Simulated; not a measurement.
# TlBiS2 at 2 levels of theory: results, times and hardware

The system is a crystal of composition TlBiS2. A run at the r²SCAN level (8 atoms, 6×6×6 k mesh) needed 47 s, on 2 threads of an Arm Neoverse N1. Every run below took under a minute.

Cell: 8 atoms, space group I4_1/amd, edges of 7.383 Å, angles of 132.8°, 132.8° and 69°, 26.62 Å³ per atom. Single points with forces, stress and bands on a path, run with an electronic-structure code. Settings: a 6×6×6 k mesh; no spin polarisation. Hardware for each run: 2 threads of an Arm Neoverse N1.
- PBE (plane waves to 420 eV with PAW): 20 s; no gap, pressure 1.0 GPa, largest force 0.056 eV/Å
- r²SCAN (plane waves to 500 eV with PAW): 47 s; no gap, pressure 0.0 GPa, largest force 0.001 eV/Å

No cost ratio is given, since the runs differ in settings.

The r²SCAN run was launched with `dft run input.yaml --threads 2 --pin off --max-ram 3686MiB --backend cpu --events-out ev --progress --plain --runs-dir out`.

Each time is the wall time of a single run on a host shared with other jobs, which makes it rough. The program was a development build of December 2026, and later builds may differ in speed. Results belong to these settings; their convergence is not shown here.
